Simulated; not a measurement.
# How long does CCSD(T) take for CH8ClNSi2?

CH8ClNSi2 (SMILES C[SiH2]N[SiH2]Cl) has 13 atoms, and is taken here as neutral and with spin multiplicity 1. A run at the CCSD(T)/def2-TZVPP level (300 basis functions) finished in 5.3 min, on 4 threads of an Arm Neoverse V1. Every run below took under ten minutes.

Neighbour distances include: Si–Cl 2.07 Å, Si–N 1.71 to 1.74 Å, Si–C 1.86 Å, Si–H 1.48 to 1.49 Å. Single points, run with an electronic-structure code. Each one ran with 4 threads of an Arm Neoverse V1.

| Method | Basis | Energy (hartree) | Correlation energy (hartree) | HOMO–LUMO gap (eV) | Dipole (D) | Wall time | Notes |
| --- | --- | --- | --- | --- | --- | --- | --- |
| BLYP-D4 | def2-TZVPP (300 functions) | −1137.00732 | – | 5.86 | – | 3.0 s |  |
| revPBE-D4 | def2-TZVPP (300 functions) | −1136.83510 | – | 5.93 | – | 3.2 s |  |
| B97M-V | def2-TZVPP (300 functions) | −1136.77504 | – | 6.46 | – | 12 s |  |
| r²SCAN-D4 | def2-TZVPP (300 functions) | −1136.91126 | – | 6.59 | 1.81 | 7.0 s | also forces |
| HSE06-D4 | def2-TZVPP (300 functions) | −1136.51687 | – | 7.27 | – | 5.5 s |  |
| PBE0-D4 | def2-TZVPP (300 functions) | −1136.54428 | – | 8.05 | – | 5.0 s |  |
| r²SCAN0-D4 | def2-TZVPP (300 functions) | −1136.89397 | – | 8.52 | – | 8.0 s |  |
| B2PLYP | def2-TZVPP (300 functions) | −1136.59273 | – | – | – | 8.0 s | 17 frozen orbitals |
| MP2 | def2-QZVPP (564 functions) | −1135.47233 | −0.89207 | – | – | 37 s | 17 frozen orbitals |
| RPA@PBE | def2-TZVPP (300 functions) | −1135.91041 | −1.43135 | – | – | 7.5 s | 17 frozen orbitals |
| CCSD(T) | def2-TZVPP (300 functions) | −1135.47136 | −0.92730 | – | – | 5.3 min | 17 frozen orbitals |

On like hardware and at like settings, B2PLYP/def2-TZVPP took about 2.7 times as long as BLYP-D4/def2-TZVPP, RPA@PBE/def2-TZVPP about 2.5 times and CCSD(T)/def2-TZVPP about 110 times. No ratio to BLYP-D4/def2-TZVPP is drawn for r²SCAN-D4/def2-TZVPP or MP2/def2-QZVPP, since the runs differ in settings.

The CCSD(T)/def2-TZVPP run was launched with `dft run in.yaml --threads 4 --pin off --events-out ev --progress --plain --max-ram 10444MiB`.

Each time is the wall time of a single run on a shared host, where other jobs can slow it. The times of the program are those of a development build of December 2026. Unless noted, its times include a search for a lower state from other starts. Results belong to these settings; their convergence is not shown here.
